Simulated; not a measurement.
# What r²SCAN and CCSD(T) cost for C4H14BP

C4H14BP (SMILES C[BH-]([PH3+])C(C)C) has 20 atoms, and is taken here as neutral and with spin multiplicity 1. A run at the CCSD(T)/def2-SVP level (158 basis functions) took 40 s, on 4 threads of an Arm Neoverse V1.

Neighbour distances include: B–P 1.98 Å, C–C 1.53 Å, B–C 1.62 to 1.63 Å, P–H 1.42 Å. Single points, computed with an electronic-structure code. Each one ran with 4 threads of an Arm Neoverse V1.

| Method | Basis | Energy (hartree) | Correlation energy (hartree) | Wall time | Notes |
| --- | --- | --- | --- | --- | --- |
| MP2 | def2-TZVPP (393 functions) | −526.11385 | −1.01394 | 13 s | 10 frozen orbitals |
| CCSD(T) | def2-SVP (158 functions) | −525.73429 | −0.94882 | 40 s | 10 frozen orbitals |

No ratio is drawn from the two times, since the runs differ in settings.

Another geometry was used too. Neighbour distances include: B–P 1.96 Å, C–C 1.53 Å, B–C 1.63 to 1.64 Å, P–H 1.38 to 1.39 Å. Single point, computed with an electronic-structure code. Settings: def2-SVP (158 functions); no search from other starts. r²SCAN-D4 took 2.6 s on 4 threads of an Arm Neoverse V1. Result: energy −526.65075 hartree.

The CCSD(T)/def2-SVP run was launched with `dft run input.yaml --threads 4 --pin off --max-ram 7830MiB --events-out events.jsonl --progress --plain --runs-dir runs`.

Times are wall-clock times, each measured once on a shared host, where other jobs can slow it. The times of the program are those of a development build of December 2026. Unless noted, its times include a search for a lower state from other starts. The results hold for the settings shown, and need not be converged.
